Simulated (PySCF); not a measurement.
# C5H12OSi3 at 2 levels of theory: results, times and hardware

C5H12OSi3 (SMILES C=C[SiH]1[SiH](C=C)[SiH]1OC) has 21 atoms, and is taken here as neutral and with spin multiplicity 1. A run at the B3LYP/def2-SVP level (198 basis functions) took 18 s in PySCF, on 1 thread of an Arm Neoverse V1. Every run below took under a minute.

Neighbour distances include: Si–Si 2.35 to 2.41 Å, Si–O 1.64 Å, Si–C 1.88 Å, C–O 1.39 Å. NMR calculation, run with PySCF 2.14.0 (with in-house routines). Settings: 6-31G* (162 functions); density fitting. ωB97X-D took 40 s on 1 thread of an Arm Neoverse V1. Result: mean C shielding 84.9 ppm, mean H shielding 27.17 ppm, HOMO–LUMO gap 8.35 eV.

The geometry is the same as above. Single point, run with PySCF 2.14.0 (with in-house routines). Settings: def2-SVP (198 functions); density fitting. B3LYP took 18 s on 1 thread of an Arm Neoverse V1. Result: energy −1140.96696 hartree, HOMO–LUMO gap 4.62 eV, dipole 0.81 D.

Each time is the wall time of a single run on a shared host, where other jobs can slow it. Results belong to these settings; their convergence is not shown here.
